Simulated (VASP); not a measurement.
# Timings for Si3C4: PBE, HSE06 and more

The system is a periodic cell of composition Si3C4. A run at the HSE06 level (7 atoms, 1×1×1 k mesh) finished in 31 s in VASP, with 1 MPI rank on an Intel Xeon 6975P-C (Granite Rapids). Every run below took under a minute.

Cell: 7 atoms, edges of 4.360 Å, angles of 90°, 11.84 Å³ per atom. Single points with forces and stress, computed with VASP 6.6.1. Settings: plane waves to 520 eV with PAW (C, Si); a 1×1×1 k mesh; no spin polarisation. Each run used 1 MPI rank on an Intel Xeon 6975P-C (Granite Rapids).
- PBE: 8.3 s; no gap, pressure 4.8 GPa, largest force 4.271 eV/Å
- HSE06: 31 s; pressure −1.3 GPa, largest force 4.750 eV/Å
- PBE0: 21 s; pressure −1.4 GPa, largest force 4.738 eV/Å

No ratio to PBE is drawn for HSE06 or PBE0, because of possibly different loads on the hosts. The forces show that the atoms are well away from equilibrium. The times of HSE06 and PBE0 include a first step with PBE, which took 8.1 s and 8.4 s. A busy host probably lengthened the runs of HSE06 and PBE0.

Each step of the HSE06 run was launched with `mpirun -np 1 vasp_gam > vasp.out`.

Times are wall-clock times, each measured once on a shared host, where other jobs can slow it. The 1×1×1 mesh is coarse, and a denser one would cost more. The results hold for the settings shown, and need not be converged.
